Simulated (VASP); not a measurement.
# The cost of calculations on Al3P3

The system is a slab of composition Al3P3. A run at the r²SCAN level (6 atoms, 9×9×1 k mesh) finished in 5.9 min in VASP, with 1 MPI rank on an AMD EPYC 9R45 (Zen 5). Every run below took under ten minutes.

Starting cell: 6 atoms, edges of 3.868, 5.470 and 18.868 Å, angles of 90°. Relaxation of the atoms, computed with VASP 6.6.1. Settings: plane waves to 450 eV with PAW (Al, P); a 7×5×1 k mesh; no spin polarisation. PBEsol took 8.6 min with 1 MPI rank on an Intel Xeon Platinum 8488C (Sapphire Rapids). Result: gap 0.59 eV.

Another structure of this composition: 6 atoms, edges of 3.874, 3.874 and 24.117 Å, angles of 90°, 90° and 120°. Single point with forces and stress, computed with VASP 6.6.1. Settings: plane waves to 440 eV with PAW (Al, P); a 9×9×1 k mesh; no spin polarisation. r²SCAN took 5.9 min with 1 MPI rank on an AMD EPYC 9R45 (Zen 5). Result: no gap, largest force 1.222 eV/Å.

The forces show that the atoms are well away from equilibrium. The time of r²SCAN includes a first step with PBE, which took 82 s.

Each step of the r²SCAN run was launched with `mpirun -np 1 vasp_std > vasp.out`.

Times are wall-clock times, each measured once on a host shared with other jobs, which makes it rough. Gaps lie between the cell's highest filled and lowest empty level on the k mesh. Results belong to these settings; their convergence is not shown here.
